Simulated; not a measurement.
Timings for K2SnCl6: PBE and r²SCAN

The system is a crystal of composition K2SnCl6. A run at the r²SCAN level (18 atoms, 5×4×3 k mesh) took 3.1 min, on 1 thread of an Arm Neoverse V2. Every run below took under five minutes.

Cell: 18 atoms, space group P2_1/c, edges of 7.103, 7.179 and 12.256 Å, angles of 90°, 125.1° and 90°, 28.41 Å³ per atom. Single points with forces and stress, run with an electronic-structure code. Settings: no spin polarisation.

Method  Basis        k mesh  Gap (eV)  Pressure (GPa)  Largest force (eV/Å)  Wall time  Hardware                    Notes
PBE     PAW, 420 eV  4×4×2   2.88      1.5             0.214                 13 s       4 threads, Arm Neoverse V1
r²SCAN  PAW, 500 eV  5×4×3   3.36      0.0             0.016                 3.1 min    1 thread, Arm Neoverse V2   also populations and field gradients

No cost ratio is given, since the runs differ in hardware and settings.

The r²SCAN run was launched with:
    dft run input.yaml --threads 1 --pin off --max-ram 2560MiB --backend cpu --events-out ev --progress --plain --runs-dir out

Times are wall-clock times, each measured once on a shared host, where other jobs can slow it. The times of the program are those of a development build of December 2026. Gaps are read on the k mesh, which can miss the band edges. The results hold for the settings shown, and need not be converged.
